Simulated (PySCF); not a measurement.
What revPBE and PBE0 cost for C4H5Br

C4H5Br (SMILES CC#CCBr) has 10 atoms, and is taken here as neutral and with spin multiplicity 1. An NMR calculation at the PBE0/pcSseg-1 level (134 basis functions) finished in 11 s in PySCF, on 1 thread of an Arm Neoverse V1. Every run below took under a minute.

Neighbour distances: C–Br 1.99 Å, C–C 1.20 to 1.44 Å, C–H 1.09 Å. NMR calculations, computed with PySCF 2.14.0 (with in-house routines). Settings: pcSseg-1 (134 functions); density fitting. Each run used 1 thread of an Arm Neoverse V1.

Method  Mean C shielding (ppm)  Mean H shielding (ppm)  HOMO–LUMO gap (eV)  Wall time  Notes
revPBE  129.3                   28.78                   4.62                20 s       also fields on a grid
PBE0    133.1                   28.81                   6.77                11 s       also field gradients

No cost ratio is given, since the runs differ in settings.

Each time is the wall time of a single run on a shared host, where other jobs can slow it. The results hold for the settings shown, and need not be converged.
